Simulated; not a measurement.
# The cost of calculations on Al3Sb3

Al3Sb3 has 6 atoms, and is taken here as neutral and with spin multiplicity 1. A run at the CCSD(T)/def2-SVP level (132 basis functions) took 27 s, on 4 threads of an Arm Neoverse V1, building on an earlier run.

Neighbour distances: Sb–Sb 2.84 to 2.87 Å, Al–Sb 2.67 to 3.11 Å, Al–Al 2.67 Å. Single points, run with an electronic-structure code. Settings: no search from other starts; core potential; started from an earlier run. Hardware for each run: 4 threads of an Arm Neoverse V1.
- PBE-D4 (def2-TZVP, 261 functions; also forces): 6.0 s; energy −1447.83970 hartree, HOMO–LUMO gap 1.56 eV, dipole 0.44 D
- r²SCAN-D4 (def2-TZVP, 261 functions): 13 s; energy −1448.41828 hartree, HOMO–LUMO gap 1.69 eV
- PBE0-D4 (def2-TZVP, 261 functions): 13 s; energy −1447.92147 hartree, HOMO–LUMO gap 2.82 eV
- ωB97X-V (def2-TZVP, 261 functions): 25 s; energy −1447.99710 hartree, HOMO–LUMO gap 6.21 eV
- B2PLYP (def2-TZVP, 261 functions; 27 frozen orbitals): 19 s; energy −1447.24116 hartree
- CCSD(T) (def2-SVP, 132 functions; 27 frozen orbitals): 27 s; energy −1443.95347 hartree, correlation energy −0.58767 hartree

No ratio to PBE-D4/def2-TZVP is drawn for the higher levels, since the runs differ in settings.

The CCSD(T)/def2-SVP run was launched with `dft run in.yaml --threads 4 --pin off --events-out ev --progress --plain --max-ram 4787MiB`.

Times are wall-clock times, each measured once on a host shared with other jobs, which makes it rough. The times of the program are those of a development build of December 2026. Results belong to these settings; their convergence is not shown here.
